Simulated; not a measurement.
# What LDA and CCSD(T) cost for C2H9AlSSi

C2H9AlSSi has 14 atoms, and is taken here as neutral and with spin multiplicity 1. A run at the CCSD(T)/def2-TZVPP level (314 basis functions) took 15 min, on 4 threads of an Arm Neoverse V1.

Neighbour distances include: Si–S 2.10 Å, Al–S 2.25 Å, Al–Si 2.67 Å, Si–C 1.86 Å. Single points, run with an electronic-structure code. Each run used 4 threads of an Arm Neoverse V1.

| Method | Basis | Energy (hartree) | Correlation energy (hartree) | HOMO–LUMO gap (eV) | Dipole (D) | Wall time | Notes |
| --- | --- | --- | --- | --- | --- | --- | --- |
| LDA | def2-TZVPP (314 functions) | −1007.50884 | – | 4.51 | – | 2.1 s |  |
| BLYP-D4 | def2-TZVPP (314 functions) | −1011.84764 | – | 4.65 | – | 3.3 s |  |
| B97M-V | def2-TZVPP (314 functions) | −1011.67218 | – | 5.30 | – | 15 s |  |
| r²SCAN-D4 | def2-TZVPP (314 functions) | −1011.76306 | – | 5.30 | 3.03 | 8.0 s | also forces |
| CAM-B3LYP-D4 | def2-TZVPP (314 functions) | −1011.86772 | – | 8.83 | – | 6.5 s |  |
| HSE06-D4 | def2-TZVPP (314 functions) | −1011.39673 | – | 5.85 | – | 6.0 s |  |
| PBE0-D4 | def2-TZVPP (314 functions) | −1011.42315 | – | 6.62 | – | 6.0 s |  |
| B2PLYP | def2-TZVPP (314 functions) | −1011.43931 | – | – | – | 9.0 s | 17 frozen orbitals |
| MP2 | def2-QZVPP (594 functions) | −1010.33569 | −0.79993 | – | – | 53 s | 17 frozen orbitals |
| RPA@PBE | def2-TZVPP (314 functions) | −1010.76639 | −1.32494 | – | – | 8.5 s | 17 frozen orbitals |
| CCSD(T) | def2-TZVPP (314 functions) | −1010.35152 | −0.84691 | – | – | 15 min | 17 frozen orbitals |

At the same numerical settings on the same kind of machine, B2PLYP/def2-TZVPP took about 4.3 times as long as LDA/def2-TZVPP, RPA@PBE/def2-TZVPP about 4.0 times and CCSD(T)/def2-TZVPP about 430 times. No ratio to LDA/def2-TZVPP is drawn for r²SCAN-D4/def2-TZVPP or MP2/def2-QZVPP, since the runs differ in settings.

The CCSD(T)/def2-TZVPP run was launched with `dft run in.yaml --threads 4 --pin off --events-out ev --progress --plain --max-ram 10444MiB`.

Times are wall-clock times, each measured once on a host shared with other jobs, which makes it rough. The program was a development build of December 2026, and later builds may differ in speed. Unless noted, its times include a search for a lower state from other starts. Results belong to these settings; their convergence is not shown here.
